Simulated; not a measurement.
# What PBE and r²SCAN cost for Sc2Al

The system is a crystal of composition Sc2Al. A relaxation of cell and atoms at the r²SCAN level (6 atoms, 4×4×4 k mesh) needed 6.4 min, on 1 thread of an Arm Neoverse V1. Every run below took under ten minutes.

Starting cell: 6 atoms, space group Pnnm, edges of 5.741, 5.915 and 3.864 Å, angles of 90°, 21.87 Å³ per atom. Relaxations of cell and atoms, run with an electronic-structure code. Settings: a 4×4×4 k mesh; no spin polarisation.

| Method | Basis | Relaxed volume (Å³/atom) | Gap (eV) | Wall time | Hardware |
| --- | --- | --- | --- | --- | --- |
| PBE | PAW, 420 eV | 23.04 | none | 79 s | 1 thread, Intel Xeon Platinum 8488C (Sapphire Rapids) |
| r²SCAN | PAW, 500 eV | 22.95 | none | 6.4 min | 1 thread, Arm Neoverse V1 |

No cost ratio is given, since the runs differ in hardware and settings.

The r²SCAN run was launched with `dft run input.yaml --threads 1 --pin off --max-ram 3072MiB --backend cpu --events-out ev --progress --plain --runs-dir out`.

Each time is the wall time of a single run on a host shared with other jobs, which makes it rough. The program was a development build of December 2026, and later builds may differ in speed. The results hold for the settings shown, and need not be converged.
